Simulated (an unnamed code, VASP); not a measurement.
# Ca2In: results and run times by method

The system is a crystal of composition Ca2In. A run at the r²SCAN level (3 atoms, 10×10×6 k mesh) finished in 24 s in the unnamed code, on 1 thread of an Intel Xeon Platinum 8259CL (Cascade Lake).

Starting cell: 6 atoms, space group P4/mmm, edges of 4.186, 4.186 and 12.558 Å, angles of 90°, 36.68 Å³ per atom. Relaxation of cell and atoms, computed with VASP 6.6.1. Settings: plane waves to 500 eV with PAW (Ca_sv, In_d); a 4×4×2 k mesh; no spin polarisation; PBE. Result: relaxed volume 33.51 Å³/atom, no gap.

Another cell: 3 atoms, space group P4/mmm, edges of 3.646, 3.646 and 8.022 Å, angles of 90°, 35.55 Å³ per atom. Single point with forces and stress, run with the unnamed code. Settings: plane waves to 500 eV with PAW; a 10×10×6 k mesh; no spin polarisation. r²SCAN took 24 s on 1 thread of an Intel Xeon Platinum 8259CL (Cascade Lake). Result: no gap, pressure −0.5 GPa, largest force 0.082 eV/Å.

The r²SCAN run was launched with `dft run input.yaml --threads 1 --pin off --max-ram 2560MiB --backend cpu --events-out ev --progress --plain --runs-dir out`.

Times are wall-clock times, each measured once on a host shared with other jobs, which makes it rough. The times of the unnamed code are those of a development build of December 2026. The results hold for the settings shown, and need not be converged.
